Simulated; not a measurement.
# What LDA and CCSD(T) cost for CH9AlGeSi

CH9AlGeSi (SMILES [AlH2][CH2][SiH2][GeH3]) has 13 atoms, and is taken here as neutral and with spin multiplicity 1. A run at the CCSD(T)/def2-TZVPP level (289 basis functions) needed 3.8 min, on 4 threads of an Arm Neoverse V2. Every run below took under five minutes.

Neighbour distances include: Ge–Si 2.39 Å, Si–C 1.86 Å, Al–C 1.98 Å, Ge–H 1.53 to 1.59 Å. Single points, computed with an electronic-structure code. Hardware for each run: 4 threads of an Arm Neoverse V2.

| Method | Basis | Energy (hartree) | Correlation energy (hartree) | HOMO–LUMO gap (eV) | Dipole (D) | Wall time | Notes |
| --- | --- | --- | --- | --- | --- | --- | --- |
| LDA | def2-TZVPP (289 functions) | −2646.65048 | – | 4.60 | – | 1.6 s |  |
| revPBE-D4 | def2-TZVPP (289 functions) | −2652.20611 | – | 4.85 | – | 2.4 s |  |
| B97M-V | def2-TZVPP (289 functions) | −2651.95945 | – | 5.34 | – | 11 s |  |
| r²SCAN-D4 | def2-TZVPP (289 functions) | −2652.37864 | – | 5.32 | 1.74 | 6.5 s | also forces |
| HSE06-D4 | def2-TZVPP (289 functions) | −2651.90485 | – | 5.98 | – | 4.6 s |  |
| PBE0-D4 | def2-TZVPP (289 functions) | −2651.92127 | – | 6.74 | – | 4.2 s |  |
| r²SCANh-D4 | def2-TZVPP (289 functions) | −2652.36683 | – | 6.03 | – | 7.5 s |  |
| B2PLYP | def2-TZVPP (289 functions) | −2651.80866 | – | – | – | 7.0 s | 20 frozen orbitals |
| MP2 | def2-QZVPP (556 functions) | −2650.35602 | −0.95034 | – | – | 31 s | 20 frozen orbitals |
| RPA@PBE | def2-TZVPP (289 functions) | −2650.45788 | −1.18413 | – | – | 6.5 s | 20 frozen orbitals |
| CCSD(T) | def2-TZVPP (289 functions) | −2650.09035 | −0.74492 | – | – | 3.8 min | 20 frozen orbitals |

With matching settings and hardware, B2PLYP/def2-TZVPP took about 4.5 times as long as LDA/def2-TZVPP, RPA@PBE/def2-TZVPP about 4.2 times and CCSD(T)/def2-TZVPP about 150 times. No ratio to LDA/def2-TZVPP is drawn for r²SCAN-D4/def2-TZVPP or MP2/def2-QZVPP, since the runs differ in settings.

The CCSD(T)/def2-TZVPP run was launched with `dft run in.yaml --threads 4 --pin off --events-out ev --progress --plain --max-ram 10444MiB`.

Each time is the wall time of a single run on a shared host, where other jobs can slow it. The program was a development build of December 2026, and later builds may differ in speed. Unless noted, its times include a search for a lower state from other starts. Results belong to these settings; their convergence is not shown here.
